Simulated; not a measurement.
# The cost of calculations on C3H2FMg

C3H2FMg has 7 atoms, and is taken here with a charge of −1 and with spin multiplicity 1. A run at the r²SCAN-D4/def2-SVPD level (120 basis functions) took 0.78 s, on 2 threads of an AMD EPYC 9B45 (Zen 5).

Neighbour distances: Mg–F 1.78 Å, Mg–C 2.07 to 2.63 Å, C–C 1.31 to 1.46 Å, C–H 1.09 to 1.13 Å. Single points, computed with an electronic-structure code. Each run used 2 threads of an AMD EPYC 9B45 (Zen 5).

| Method | Basis | Energy (hartree) | Wall time | Notes |
| --- | --- | --- | --- | --- |
| r²SCAN-D4 | def2-SVPD (120 functions) | −415.02534 | 0.78 s | no search from other starts |
| HF | STO-3G (31 functions) | −408.18283 | 0.08 s |  |

No cost ratio is given, since the runs differ in settings.

The r²SCAN-D4/def2-SVPD run was launched with `dft run input.yaml --threads 2 --pin off --max-ram 4350MiB --events-out events.jsonl --progress --plain --runs-dir runs`.

Times are wall-clock times, each measured once on a shared host, where other jobs can slow it. The times of the program are those of a development build of December 2026. Unless noted, its times include a search for a lower state from other starts. The results hold for the settings shown, and need not be converged.
